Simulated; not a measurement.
What PBE and CCSD(T) cost for C4H12GaO

C4H12GaO has 18 atoms, and is taken here as neutral and with spin multiplicity 2. A run at the CCSD(T)/def2-TZVPP level (371 basis functions) took 60 s, on one NVIDIA H100 GPU and 4 threads of an AMD EPYC 7R13 (Zen 3). Every run below took under five minutes.

Neighbour distances: Ga–O 2.01 Å, Ga–C 1.96 to 2.18 Å, C–O 1.40 Å, C–H 1.09 to 1.10 Å. No bond of normal length joins H and C4H11GaO, which come within 1.27 Å. The geometry comes from a search for a transition state. Single points, computed with an electronic-structure code. Settings: unrestricted.

Method     Basis                       Energy (hartree)  Correlation energy (hartree)  Wall time  Hardware                                            Notes
LDA        def2-TZVPP (371 functions)  −2154.63591       –                             15 s       1 × NVIDIA H100 + 4 threads, AMD EPYC 7R13 (Zen 3)
PBE-D4     def2-TZVPP (371 functions)  −2159.14883       –                             13 s       1 × NVIDIA H100 + 4 threads, AMD EPYC 7R13 (Zen 3)
B97M-V     def2-TZVPP (371 functions)  −2159.34753       –                             7.0 s      1 × NVIDIA H100 + 4 threads, AMD EPYC 7R13 (Zen 3)
r²SCAN-D4  def2-TZVPP (371 functions)  −2159.60030       –                             5.5 s      1 × NVIDIA H100 + 4 threads, AMD EPYC 7R13 (Zen 3)
HF         STO-3G (55 functions)       −2131.33655       –                             3.6 s      4 threads, AMD EPYC 7R13 (Zen 3)
B3LYP-D4   def2-TZVPP (371 functions)  −2159.82511       –                             7.5 s      1 × NVIDIA H100 + 4 threads, AMD EPYC 7R13 (Zen 3)
PBE0-D4    def2-TZVPP (371 functions)  −2159.21479       –                             7.0 s      1 × NVIDIA H100 + 4 threads, AMD EPYC 7R13 (Zen 3)
ωB97M-V    def2-TZVPP (371 functions)  −2159.50037       –                             9.0 s      1 × NVIDIA H100 + 4 threads, AMD EPYC 7R13 (Zen 3)
B2PLYP     def2-TZVPP (371 functions)  −2159.16443       –                             5.5 s      1 × NVIDIA H100 + 4 threads, AMD EPYC 7R13 (Zen 3)  14 frozen orbitals
MP2        def2-QZVPP (734 functions)  −2158.12955       −1.50473                      10 s       1 × NVIDIA H100 + 4 threads, AMD EPYC 7R13 (Zen 3)  14 frozen orbitals
RPA@PBE    def2-TZVPP (371 functions)  −2158.45865       −1.97493                      8.0 s      1 × NVIDIA H100 + 4 threads, AMD EPYC 7R13 (Zen 3)  14 frozen orbitals
CCSD(T)    def2-TZVPP (371 functions)  −2157.87056       −1.29667                      60 s       1 × NVIDIA H100 + 4 threads, AMD EPYC 7R13 (Zen 3)  14 frozen orbitals

No ratio to PBE-D4/def2-TZVPP is drawn for the higher levels, because of different settings or searches for a lower state.

The CCSD(T)/def2-TZVPP run was launched with:
    dft run in.yaml --threads 4 --pin off --events-out ev --progress --plain --max-ram 66560MiB --backend cuda --devices 0, --max-vram 37GiB

Times are wall-clock times, each measured once on a shared host, where other jobs can slow it. Other jobs may have used the GPU too. The program was a development build of December 2026, and later builds may differ in speed. Unless noted, its times include a search for a lower state from other starts. The results hold for the settings shown, and need not be converged.
